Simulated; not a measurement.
# The cost of calculations on In4AsN3

The system is a crystal of composition In4AsN3. A run at the r²SCAN level (8 atoms, 8×8×4 k mesh) needed 51 s, on 2 threads of an Arm Neoverse V1.

Cell: 8 atoms, space group P-4m2, edges of 3.731, 3.731 and 10.500 Å, angles of 90°, 18.27 Å³ per atom. Single points with forces, stress and bands on a path, run with an electronic-structure code. Settings: an 8×8×4 k mesh; no spin polarisation. Each one ran with 2 threads of an Arm Neoverse V1.

| Method | Basis | Gap (eV) | Pressure (GPa) | Largest force (eV/Å) | Wall time |
| --- | --- | --- | --- | --- | --- |
| PBE | PAW, 420 eV | none | 3.2 | 0.019 | 24 s |
| r²SCAN | PAW, 500 eV | none | 0.0 | 0.050 | 51 s |

No ratio is drawn from the two times, since the runs differ in settings.

The r²SCAN run was launched with `dft run input.yaml --threads 2 --pin off --max-ram 3686MiB --backend cpu --events-out ev --progress --plain --runs-dir out`.

Each time is the wall time of a single run on a shared host, where other jobs can slow it. The program was a development build of December 2026, and later builds may differ in speed. The results hold for the settings shown, and need not be converged.
